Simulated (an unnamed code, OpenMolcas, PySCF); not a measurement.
# As4 at 15 levels of theory: results, times and hardware

As4 (SMILES [As]12[As]3[As]1[As]23) has 4 atoms, and is taken here as neutral and with spin multiplicity 1. A run at the CCSD(T)/cc-pVDZ level (108 basis functions) took 16 s in the unnamed code, on 1 thread of an Intel Xeon Platinum 8559C (Emerald Rapids).

Neighbour distances: As–As 2.42 Å. Single points, run with the unnamed code. Settings: cc-pVDZ (108 functions). Each run used 1 thread of an Intel Xeon Platinum 8559C (Emerald Rapids).

| Method | Energy (hartree) | Correlation energy (hartree) | HOMO–LUMO gap (eV) | Wall time | Notes |
| --- | --- | --- | --- | --- | --- |
| BLYP | −8943.69518 | – | 4.32 | 8.1 s |  |
| PBE | −8942.17742 | – | 4.39 | 8.4 s |  |
| r²SCAN | −8943.46645 | – | 4.71 | 14 s |  |
| HF | −8936.76292 | – | 11.02 | 7.2 s |  |
| B3LYP | −8943.65229 | – | 5.65 | 11 s |  |
| PBE0 | −8942.42423 | – | 6.05 | 11 s |  |
| ωB97M-V | −8943.00925 | – | 9.76 | 50 s |  |
| PBE-QIDH | −8940.92528 | – | – | 15 s | 36 frozen orbitals |
| MP2 | −8937.25694 | −0.49402 | – | 8.4 s | 36 frozen orbitals |
| RPA@PBE | −8937.46739 | −0.76266 | – | 12 s | 36 frozen orbitals |
| CCSD(T) | −8937.29594 | −0.53302 | – | 16 s | 36 frozen orbitals |

With matching settings and hardware, PBE-QIDH took about 1.8 times as long as PBE, MP2 about as long and RPA@PBE about 1.4 times. No ratio to PBE is drawn for r²SCAN or CCSD(T), since the runs differ in settings. MP2 gives 93 % of the correlation energy of CCSD(T).

Neighbour distances at the start: As–As 2.46 Å. Geometry optimisations, computed with the unnamed code.

| Method | Basis | Energy (hartree) | Wall time | Hardware | Notes |
| --- | --- | --- | --- | --- | --- |
| PBE-D4 | def2-SVP (128 functions) | −8941.20073 | 25 s | 2 threads, AMD EPYC (Zen 3) |  |
| r²SCAN-D4 | def2-TZVPP (192 functions) | −8943.59532 | 47 s | 4 threads, Arm Neoverse N1 |  |
| B3LYP-D4 | def2-TZVPP (192 functions) | −8943.78976 | 40 s | 4 threads, Arm Neoverse N1 |  |
| B2PLYP | def2-TZVPP (192 functions) | −8942.14044 | 88 s | 4 threads, Intel Xeon at 2.7 GHz | 36 frozen orbitals |

No ratio to PBE-D4/def2-SVP is drawn for r²SCAN-D4/def2-TZVPP, B3LYP-D4/def2-TZVPP or B2PLYP/def2-TZVPP, since the runs differ in hardware and settings.

Neighbour distances: As–As 2.42 Å. Single points, computed with PySCF 2.14.0. Settings: cc-pVDZ (108 functions). Each run used 1 thread of an Arm Neoverse V1.

| Method | Energy (hartree) | Correlation energy (hartree) | HOMO–LUMO gap (eV) | Notes |
| --- | --- | --- | --- | --- |
| PBE | −8942.17742 | – | 4.39 |  |
| r²SCAN | −8943.46646 | – | 4.71 |  |
| B3LYP | −8943.65229 | – | 5.65 |  |
| B2PLYP | −8941.84511 | – | – | 36 frozen orbitals |
| CCSD(T) | −8937.29594 | −0.53302 | – | 36 frozen orbitals |

The geometry is the same as just above. Single points, run with OpenMolcas 26.06. Settings: cc-pVDZ (108 functions). Hardware for each run: 1 thread of an Intel Xeon 6975P-C (Granite Rapids).

| Method | Energy (hartree) | Correlation energy (hartree) | HOMO–LUMO gap (eV) | Notes |
| --- | --- | --- | --- | --- |
| PBE | −8942.17745 | – | 4.39 | also forces |
| r²SCAN | −8943.46650 | – | 4.71 | also forces |
| HF | −8936.76292 | – | 11.02 | also forces |
| PBE0 | −8942.42424 | – | 6.05 | also forces |
| B2PLYP | −8941.84512 | – | – | 36 frozen orbitals |
| MP2 | −8937.25694 | −0.49402 | – | 36 frozen orbitals |
| CCSD(T) | −8937.29594 | −0.53302 | – | 36 frozen orbitals; Cholesky decomposition |

The CCSD(T)/cc-pVDZ (unnamed code) run was launched with `dft run molecule.yaml --threads 1 --pin off --max-ram 3480MiB --events-out events.jsonl --progress --plain --runs-dir runs`.

Each time is the wall time of a single run on a host shared with other jobs, which makes it rough. The times of the unnamed code are those of a development build of December 2026. Unless noted, its times include a search for a lower state from other starts. The results hold for the settings shown, and need not be converged.
